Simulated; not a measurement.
# What HF and r²SCAN cost for C3H2FMg

C3H2FMg has 7 atoms, and is taken here with a charge of +1 and with spin multiplicity 1. A run at the r²SCAN-D4/def2-SVP level (84 basis functions) finished in 2.5 s, on 1 thread of an Arm Neoverse V2. Every run below took under ten seconds.

Neighbour distances: Mg–C 2.08 Å, C–F 1.35 Å, C–C 1.28 to 1.31 Å, C–H 1.08 Å. Single points, computed with an electronic-structure code. Each one ran with 1 thread of an Arm Neoverse V2.
- r²SCAN-D4 (def2-SVP, 84 functions; no search from other starts): 2.5 s; energy −414.69200 hartree
- HF (STO-3G, 31 functions): 0.14 s; energy −408.25737 hartree

No cost ratio is given, since the runs differ in settings.

The r²SCAN-D4/def2-SVP run was launched with `dft run input.yaml --threads 1 --pin off --max-ram 2610MiB --events-out events.jsonl --progress --plain --runs-dir runs`.

Times are wall-clock times, each measured once on a shared host, where other jobs can slow it. The program was a development build of December 2026, and later builds may differ in speed. Unless noted, its times include a search for a lower state from other starts. The results hold for the settings shown, and need not be converged.
